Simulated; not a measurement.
CH3OSe at 6 levels of theory: results, times and hardware

CH3OSe has 6 atoms, and is taken here with a charge of −1 and with spin multiplicity 1. A run at the CCSD(T)/def2-TZVPPD level (185 basis functions) took 77 s, on 2 threads of an Arm Neoverse V1.

Neighbour distances include: C–Se 1.95 Å, C–O 1.44 Å, Se–H 1.53 Å, O–H 0.96 Å. Single points, computed with an electronic-structure code. Settings: def2-TZVPPD (185 functions). Each one ran with 2 threads of an Arm Neoverse V1.

Method     Energy (hartree)  Correlation energy (hartree)  HOMO–LUMO gap (eV)  Wall time  Notes
PBE-D4     −2516.21273       –                             –                   2.0 s
r²SCAN-D4  −2516.62216       –                             –                   4.7 s
B3LYP-D4   −2516.74275       –                             –                   3.0 s
PBE0-D4    −2516.28342       –                             3.20                3.0 s
ωB97M-V    −2516.51267       –                             –                   11 s
CCSD(T)    −2515.04741       −0.75874                      –                   77 s       11 frozen orbitals

On like hardware and at like settings, r²SCAN-D4 took about 2.3 times as long as PBE-D4, ωB97M-V about 5.5 times and CCSD(T) about 39 times. The highest filled level lies above zero in at least one run, where the extra charge is then held only by the finite basis.

The CCSD(T) run was launched with:
    dft run in.yaml --threads 2 --pin off --events-out ev --progress --plain --max-ram 4352MiB

Times are wall-clock times, each measured once on a host shared with other jobs, which makes it rough. The program was a development build of December 2026, and later builds may differ in speed. Unless noted, its times include a search for a lower state from other starts. The results hold for the settings shown, and need not be converged.
